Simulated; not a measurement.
Timings for SO2: PBEsol and r²SCAN

The system is a crystal of composition SO2. A relaxation of cell and atoms at the r²SCAN+rVV10 level (6 atoms, 12×12×2 k mesh) finished in 72 s, on 2 threads of an Arm Neoverse V2. Every run below took under ten minutes.

Starting cell: 6 atoms, space group P6_3mc, edges of 2.911, 2.911 and 11.340 Å, angles of 90°, 90° and 120°, 13.87 Å³ per atom. Relaxation of cell and atoms, run with an electronic-structure code. Settings: plane waves to 500 eV with PAW; a 12×12×2 k mesh; no spin polarisation. r²SCAN+rVV10 took 72 s on 2 threads of an Arm Neoverse V2. Result: relaxed volume 11.25 Å³/atom, no gap.

Starting cell: 6 atoms, space group P1, edges of 2.905, 2.899 and 11.294 Å, angles of 88.8°, 91.3° and 118.2°, 13.97 Å³ per atom. Relaxation of cell and atoms, computed with an electronic-structure code. Settings: plane waves to 420 eV with PAW; a 9×9×2 k mesh; no spin polarisation. PBEsol took 8.9 min on 2 threads of an Arm Neoverse V2. Result: relaxed volume 21.95 Å³/atom, gap 2.78 eV.

The r²SCAN+rVV10 run was launched with:
    dft run input.yaml --threads 2 --pin off --max-ram 2211MiB --backend cpu --events-out ev --progress --plain --runs-dir out

Times are wall-clock times, each measured once on a host shared with other jobs, which makes it rough. The times of the program are those of a development build of December 2026. Gaps are read on the k mesh, which can miss the band edges. The results hold for the settings shown, and need not be converged.
